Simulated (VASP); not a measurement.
How long does r²SCAN take for Sr8O7?

The system is a supercell of composition Sr8O7 with a charge of +1 per cell. A run at the r²SCAN level (15 atoms, 3×3×3 k mesh) finished in 16 min in VASP, with 1 MPI rank on an Intel Xeon.

Cell: 15 atoms, edges of 7.287 Å, angles of 60°, 18.24 Å³ per atom. Single point with forces, stress and populations, run with VASP 6.6.1. Settings: plane waves to 580 eV with PAW (O, Sr_sv); a 3×3×3 k mesh; spin-polarised. r²SCAN took 16 min with 1 MPI rank on an Intel Xeon. Result: largest force 0.132 eV/Å, net moment 1.00 μB.

The time of r²SCAN includes a first step with PBE, which took 5.9 min.

Another structure of this composition: 15 atoms, edges of 7.325 Å, angles of 60°, 18.53 Å³ per atom. Single point with forces, stress, populations and fields on a grid, computed with VASP 6.6.1. Settings: plane waves to 520 eV with PAW (O, Sr_sv); a 4×4×4 k mesh; spin-polarised. PBE took 8.7 min with 1 MPI rank on an Intel Xeon. Result: largest force 1.329 eV/Å, net moment 0.99 μB.

The forces show that the atoms are well away from equilibrium.

Each step of the r²SCAN run was launched with:
    mpirun -np 1 vasp_std > vasp.out

Each time is the wall time of a single run on a shared host, where other jobs can slow it. The results hold for the settings shown, and need not be converged.
